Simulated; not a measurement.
The cost of calculations on C2H3Mg

C2H3Mg (SMILES [C]=[CH][MgH2-]) has 6 atoms, and is taken here with a charge of −1 and with spin multiplicity 3, which need not be its ground state. A run at the r²SCAN-D4/def2-SVPD level (85 basis functions) needed 4.5 s, on 2 threads of an Intel Xeon at 2.5 GHz (Skylake/Cascade Lake).

Neighbour distances: Mg–C 2.22 Å, C–C 1.28 Å, Mg–H 1.80 to 1.82 Å, C–H 1.13 Å. Single points, computed with an electronic-structure code. Settings: unrestricted. Each run used 2 threads of an Intel Xeon at 2.5 GHz (Skylake/Cascade Lake).

Method     Basis                     Energy (hartree)  Wall time  Notes
r²SCAN-D4  def2-SVPD (85 functions)  −277.68645        4.5 s      no search from other starts
HF         STO-3G (22 functions)     −273.24883        0.64 s

No cost ratio is given, since the runs differ in settings. ⟨S²⟩ of the unrestricted determinant reaches 2.36, against 2.00 for a pure spin state.

The r²SCAN-D4/def2-SVPD run was launched with:
    dft run input.yaml --threads 2 --pin off --max-ram 4350MiB --events-out events.jsonl --progress --plain --runs-dir runs

Each time is the wall time of a single run on a shared host, where other jobs can slow it. The times of the program are those of a development build of December 2026. Unless noted, its times include a search for a lower state from other starts. The results hold for the settings shown, and need not be converged.
